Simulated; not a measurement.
# The cost of calculations on C4H5ClF2O

C4H5ClF2O (SMILES COC(F)=C(Cl)CF) has 13 atoms, and is taken here as neutral and with spin multiplicity 1. A run at the r²SCAN-D4/def2-SVP level (141 basis functions) needed 1.7 s, on 4 threads of an Arm Neoverse V2. Every run below took under ten seconds.

Neighbour distances include: C–Cl 1.73 Å, C–F 1.34 to 1.36 Å, C–O 1.34 to 1.42 Å, C–C 1.33 to 1.50 Å. Single points, computed with an electronic-structure code. Hardware for each run: 4 threads of an Arm Neoverse V2.

| Method | Basis | Energy (hartree) | Wall time | Notes |
| --- | --- | --- | --- | --- |
| r²SCAN-D4 | def2-SVP (141 functions) | −889.77812 | 1.7 s | no search from other starts |
| HF | STO-3G (49 functions) | −876.98165 | 0.18 s |  |

No ratio is drawn from the two times, since the runs differ in settings.

The r²SCAN-D4/def2-SVP run was launched with `dft run input.yaml --threads 4 --pin off --max-ram 7830MiB --events-out events.jsonl --progress --plain --runs-dir runs`.

Times are wall-clock times, each measured once on a shared host, where other jobs can slow it. The times of the program are those of a development build of December 2026. Unless noted, its times include a search for a lower state from other starts. Results belong to these settings; their convergence is not shown here.
